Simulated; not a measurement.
# Timings for C6H2N2Se: HF and r²SCAN

C6H2N2Se (SMILES C#Cc1n[se]cc1C#N) has 11 atoms, and is taken here as neutral and with spin multiplicity 1. A run at the r²SCAN-D4/def2-SVP level (154 basis functions) finished in 2.6 s, on 4 threads of an Arm Neoverse V1. Every run below took under ten seconds.

Neighbour distances include: N–Se 1.77 Å, C–Se 1.84 Å, C–N 1.15 to 1.31 Å, C–C 1.20 to 1.44 Å. Single points, computed with an electronic-structure code. Hardware for each run: 4 threads of an Arm Neoverse V1.
- r²SCAN-D4 (def2-SVP, 154 functions; no search from other starts): 2.6 s; energy −2740.03891 hartree
- HF (STO-3G, 60 functions): 0.36 s; energy −2706.48174 hartree

No ratio is drawn from the two times, since the runs differ in settings.

The r²SCAN-D4/def2-SVP run was launched with `dft run input.yaml --threads 4 --pin off --max-ram 7830MiB --events-out events.jsonl --progress --plain --runs-dir runs`.

Each time is the wall time of a single run on a host shared with other jobs, which makes it rough. The program was a development build of December 2026, and later builds may differ in speed. Unless noted, its times include a search for a lower state from other starts. Results belong to these settings; their convergence is not shown here.
